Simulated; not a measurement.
# NH5S: results and run times by method

NH5S (SMILES N.S) has 7 atoms, and is taken here as neutral and with spin multiplicity 1. A run at the CCSD(T)/def2-TZVPPD level (173 basis functions) took 14 s, on 2 threads of an Arm Neoverse V2.

Neighbour distances: S–H 1.34 to 1.36 Å, N–H 1.01 Å. No bond of normal length joins NH3 and H2S, which come within 2.11 Å. Single points, run with an electronic-structure code. Hardware for each run: 2 threads of an Arm Neoverse V2.

| Method | Basis | Energy (hartree) | Correlation energy (hartree) | HOMO–LUMO gap (eV) | Wall time | Notes |
| --- | --- | --- | --- | --- | --- | --- |
| PBE-D4 | def2-TZVPPD (173 functions) | −455.75056 | – | – | 1.1 s |  |
| revPBE-D4 | def2-TZVPPD (173 functions) | −455.91553 | – | – | 1.1 s |  |
| B97M-V | def2-TZVPPD (173 functions) | −455.88210 | – | – | 4.6 s |  |
| r²SCAN-D4 | def2-TZVPPD (173 functions) | −455.93154 | – | – | 2.0 s |  |
| HF | STO-3G (19 functions) | −449.76767 | – | – | 0.05 s |  |
| B3LYP-D4 | def2-TZVPPD (173 functions) | −456.02601 | – | – | 1.5 s |  |
| HSE06-D4 | def2-TZVPPD (173 functions) | −455.77745 | – | – | 1.6 s |  |
| PBE0-D4 | def2-TZVPPD (173 functions) | −455.78848 | – | 6.78 | 1.4 s |  |
| B2PLYP | def2-TZVPPD (173 functions) | −455.81974 | – | – | 2.3 s | 6 frozen orbitals |
| MP2 | def2-QZVPPD (307 functions) | −455.40915 | −0.46407 | – | 6.0 s | 6 frozen orbitals |
| CCSD(T) | def2-TZVPPD (173 functions) | −455.41720 | −0.48567 | – | 14 s | 6 frozen orbitals |

With matching settings and hardware, PBE0-D4/def2-TZVPPD took about 1.3 times as long as PBE-D4/def2-TZVPPD, B2PLYP/def2-TZVPPD about 2.2 times and CCSD(T)/def2-TZVPPD about 13 times. No ratio to PBE-D4/def2-TZVPPD is drawn for MP2/def2-QZVPPD, since the runs differ in settings.

The CCSD(T)/def2-TZVPPD run was launched with `dft run in.yaml --threads 2 --pin off --events-out ev --progress --plain --max-ram 5222MiB`.

Times are wall-clock times, each measured once on a shared host, where other jobs can slow it. The program was a development build of December 2026, and later builds may differ in speed. Unless noted, its times include a search for a lower state from other starts. Results belong to these settings; their convergence is not shown here.
